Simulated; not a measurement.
# C4H12OSi: results and run times by method

C4H12OSi (SMILES CC(C)(C)O[SiH3]) has 18 atoms, and is taken here as neutral and with spin multiplicity 3, which need not be its ground state. A run at the ωB97X-V/aug-pcseg-2 level (556 basis functions) needed 92 s, on 4 threads of an Arm Neoverse V2. Every run below took under five minutes.

Neighbour distances include: Si–O 1.64 Å, C–O 1.43 Å, C–C 1.52 Å, Si–H 1.48 to 1.49 Å. Single point with forces, run with an electronic-structure code. Settings: aug-pcseg-2 (556 functions); unrestricted; no search from other starts; density fitting. ωB97X-V took 92 s on 4 threads of an Arm Neoverse V2. Result: energy −524.12868 hartree, dipole 6.17 D.

Another geometry was used too. Neighbour distances include: Si–O 1.92 Å, C–O 1.23 Å, C–C 1.42 to 1.61 Å, Si–H 1.10 to 1.69 Å. No bond of normal length joins C4H10OSi, H and H, which come within 1.34 Å. The geometry need not be a minimum. Single point with forces, run with an electronic-structure code. Settings: STO-3G (46 functions); unrestricted. ωB97 took 23 s on 4 threads of an Arm Neoverse V2. Result: energy −517.08347 hartree, dipole 3.05 D.

The ωB97X-V/aug-pcseg-2 run was launched with `dft run in.yaml --threads 4 --pin off --events-out ev --progress --plain --max-ram 11315MiB`.

Each time is the wall time of a single run on a shared host, where other jobs can slow it. The times of the program are those of a development build of December 2026. Unless noted, its times include a search for a lower state from other starts. Results belong to these settings; their convergence is not shown here.
